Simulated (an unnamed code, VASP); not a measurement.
How long does HSE06 take for KMgI3?

The system is a crystal of composition KMgI3. A run at the HSE06 level (5 atoms, 4×4×4 k mesh) finished in 1.7 min in the unnamed code, on 4 threads of an Arm Neoverse V1.

Cell: 5 atoms, space group Pm-3m, edges of 5.814 Å, angles of 90°, 39.30 Å³ per atom. Single points with forces, stress and bands on a path, computed with the unnamed code. Settings: a 4×4×4 k mesh; no spin polarisation.

Method  Basis        Gap (eV)  Pressure (GPa)  Wall time  Hardware
PBE     PAW, 420 eV  1.23      0.4             3.5 s      2 threads, Arm Neoverse V1
r²SCAN  PAW, 500 eV  1.87      0.0             5.2 s      4 threads, Arm Neoverse V1
HSE06   PAW, 420 eV  2.12      0.0             1.7 min    4 threads, Arm Neoverse V1

No ratio to PBE is drawn for r²SCAN or HSE06, since the runs differ in hardware or settings. The gap is 0.89 eV wider with HSE06 than with PBE.

The cell is the same as above. Single points, computed with VASP 6.6.1. Settings: plane waves to 520 eV with PAW (I, K_sv, Mg); no spin polarisation.

Method  k mesh  Gap (eV)  Pressure (GPa)
PBE     4×4×4   1.21      0.4
r²SCAN  4×4×4   1.83      −0.1
HSE06   2×2×2   2.07      0.0

From PBE to r²SCAN the gap goes from 1.21 to 1.83 eV.

Starting cell: 5 atoms, space group Pm-3m, edges of 5.753 Å, angles of 90°, 38.08 Å³ per atom. Relaxation of cell and atoms, run with the unnamed code. Settings: plane waves to 500 eV with PAW; a 4×4×4 k mesh; no spin polarisation. r²SCAN+rVV10 took 36 s on 2 threads of an Arm Neoverse V1. Result: relaxed volume 38.32 Å³/atom, gap 1.87 eV.

The HSE06 (unnamed code) run was launched with:
    dft run input.yaml --threads 4 --pin off --max-ram 4608MiB --backend cpu --events-out ev --progress --plain --runs-dir out

Each time is the wall time of a single run on a shared host, where other jobs can slow it. The unnamed code was a development build of December 2026, and later builds may differ in speed. Gaps are read on the k mesh, which can miss the band edges. Results belong to these settings; their convergence is not shown here.
